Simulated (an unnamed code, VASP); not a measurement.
# What HSE06 cost for Sr8Sn7O24

The system is a supercell of composition Sr8Sn7O24 with a charge of +1 per cell. A run at the HSE06 level (39 atoms, 1×1×1 shifted k mesh) finished in 6.6 min in the unnamed code, on one NVIDIA H100 GPU and 2 threads of an AMD EPYC 7R13 (Zen 3).

Cell: 39 atoms, edges of 8.117 Å, angles of 90°, 13.71 Å³ per atom. Single point with forces, populations and analysis of states, run with the unnamed code. Settings: plane waves to 420 eV with PAW; a 1×1×1 shifted k mesh; spin-polarised; symmetry off. HSE06 took 6.6 min on one NVIDIA H100 GPU and 2 threads of an AMD EPYC 7R13 (Zen 3). Result: gap 0.54 eV, largest force 0.799 eV/Å, net moment 5.00 μB.

At one k point in this cell, the results of HSE06 may be off. The forces show that the atoms are well away from equilibrium. A busy host probably lengthened the run of HSE06.

Cell: 39 atoms, edges of 8.117 Å, angles of 90°, 13.71 Å³ per atom. Its atoms' positions may differ from those above. Single point with forces, stress and populations, computed with VASP 6.6.1. Settings: plane waves to 520 eV with PAW (O, Sn_d, Sr_sv); a 1×1×1 shifted k mesh; spin-polarised; symmetry off; total moment held. PBEsol result: largest force 0.142 eV/Å, net moment 1.00 μB.

The HSE06 run was launched with `dft run in.yaml --threads 2 --pin off --max-ram 30400MiB --runs-dir r --events-out ev --progress --plain --backend cuda --devices 0, --max-vram 18GiB`.

Times are wall-clock times, each measured once on a shared host, where other jobs can slow it. Other jobs may have used the GPU too. The times of the unnamed code are those of a development build of December 2026. With spin, its times can include a search for a lower state. Gaps lie between the cell's highest filled and lowest empty level on the k mesh. The 1×1×1 mesh is coarse, and a denser one would cost more. Results belong to these settings; their convergence is not shown here.
